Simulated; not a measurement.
# Timings for KCdN3O6: PBE, PBE0 and more

The system is a crystal of composition KCdN3O6. A run at the PBE0 level (11 atoms, 2×2×2 k mesh) finished in 48 s, on 4 threads of an Intel Xeon Platinum 8375C (Ice Lake).

Starting cell: 11 atoms, space group R3, edges of 5.334 Å, angles of 90.7°, 13.80 Å³ per atom. Relaxations of cell and atoms, run with an electronic-structure code. Settings: no spin polarisation.

| Method | Basis | k mesh | Relaxed volume (Å³/atom) | Gap (eV) | Wall time | Hardware |
| --- | --- | --- | --- | --- | --- | --- |
| PBE-D3(BJ) | PAW, 420 eV | 6×6×6 | 14.04 | 2.27 | 4.0 min | 2 threads, Intel Xeon at 2.5 GHz (Skylake/Cascade Lake) |
| r²SCAN | PAW (an earlier set), 500 eV | 4×4×4 | 13.66 | 2.68 | 45 s | 4 threads, Intel Xeon Platinum 8375C (Ice Lake) |

No cost ratio is given, since the runs differ in hardware and settings.

Another cell: 11 atoms, space group R3, edges of 5.317 Å, angles of 91.1°, 13.66 Å³ per atom. Single point with forces, stress, DOS, Bader charges, populations and fields on a grid, run with an electronic-structure code. Settings: plane waves to 420 eV with PAW (an earlier set); a 2×2×2 k mesh; no spin polarisation. PBE0 took 48 s on 4 threads of an Intel Xeon Platinum 8375C (Ice Lake). Result: gap 4.93 eV, pressure −1.3 GPa, largest force 0.952 eV/Å.

The forces show that the atoms are well away from equilibrium.

The PBE0 run was launched with `dft run input.yaml --threads 4 --pin off --max-ram 10240MiB --backend cpu --events-out ev --progress --plain --runs-dir out`.

Times are wall-clock times, each measured once on a shared host, where other jobs can slow it. The times of the program are those of a development build of December 2026. Gaps are read on the k mesh, which can miss the band edges. Results belong to these settings; their convergence is not shown here.
